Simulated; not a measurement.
# How long does r²SCAN take for C2H8NSb?

C2H8NSb (SMILES CN[CH2][SbH2]) has 12 atoms, and is taken here as neutral and with spin multiplicity 1. A run at the r²SCAN-D4/def2-SVP level (108 basis functions) needed 3.6 s, on 2 threads of an Intel Xeon Platinum 8259CL (Cascade Lake). Every run below took under ten seconds.

Neighbour distances include: C–Sb 2.23 Å, C–N 1.42 to 1.44 Å, Sb–H 1.70 to 1.71 Å, N–H 1.02 Å. Single points, computed with an electronic-structure code. Each run used 2 threads of an Intel Xeon Platinum 8259CL (Cascade Lake).
- r²SCAN-D4 (def2-SVP, 108 functions; no search from other starts; core potential): 3.6 s; energy −375.89422 hartree
- HF (STO-3G, 50 functions): 0.97 s; energy −6384.54257 hartree

No cost ratio is given, since the runs differ in settings.

The r²SCAN-D4/def2-SVP run was launched with `dft run input.yaml --threads 2 --pin off --max-ram 4350MiB --events-out events.jsonl --progress --plain --runs-dir runs`.

Times are wall-clock times, each measured once on a shared host, where other jobs can slow it. The times of the program are those of a development build of December 2026. Unless noted, its times include a search for a lower state from other starts. Results belong to these settings; their convergence is not shown here.
